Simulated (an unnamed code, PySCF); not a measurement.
Timings for CuNH4O: PBE, MP2 and more

CuNH4O (SMILES [NH2][Cu-][OH2+]) has 7 atoms, and is taken here as neutral and with spin multiplicity 1. A run at the MP2/cc-pVDZ level (91 basis functions) needed 45 s in PySCF, on 1 thread of an Intel Xeon at 2.7 GHz.

Neighbour distances: Cu–O 1.86 Å, Cu–N 1.77 Å, O–H 0.97 Å, N–H 1.01 Å. Single points with forces, run with PySCF 2.14.0. Each one ran with 1 thread of an Intel Xeon at 2.7 GHz.

Method  Basis                    Energy (hartree)  Correlation energy (hartree)  HOMO–LUMO gap (eV)  Dipole (D)  Wall time  Notes
BP86    6-31G** (82 functions)   −1772.85343       –                             1.80                3.90        46 s
TPSS    6-31G** (82 functions)   −1772.63299       –                             1.91                4.04        63 s
HF      def2-SVP (79 functions)  −1770.21016       –                             9.40                5.87        8.4 s
B3LYP   6-31G* (77 functions)    −1772.63543       –                             3.59                4.20        40 s       Cartesian functions
PBE0    def2-SVP (79 functions)  −1772.16511       –                             3.88                4.98        35 s
MP2     cc-pVDZ (91 functions)   −1771.70612       −1.10962                      –                   –           45 s       7 frozen orbitals

At the same numerical settings on the same kind of machine, TPSS/6-31G** took about 1.4 times as long as BP86/6-31G**. No ratio to BP86/6-31G** is drawn for B3LYP/6-31G*, PBE0/def2-SVP or MP2/cc-pVDZ, since the runs differ in settings.

The starting geometry is the same as above. Geometry optimisations, computed with the unnamed code. Settings: def2-SVP (79 functions).

Method   Energy (hartree)  Dipole (D)
PBE      −1772.16696       5.51
PBE0-D4  −1772.17440       6.24

The MP2/cc-pVDZ run was launched with:
    OMP_NUM_THREADS=1 python input.py

Times are wall-clock times, each measured once on a shared host, where other jobs can slow it. The unnamed code was a development build of December 2026. The results hold for the settings shown, and need not be converged.
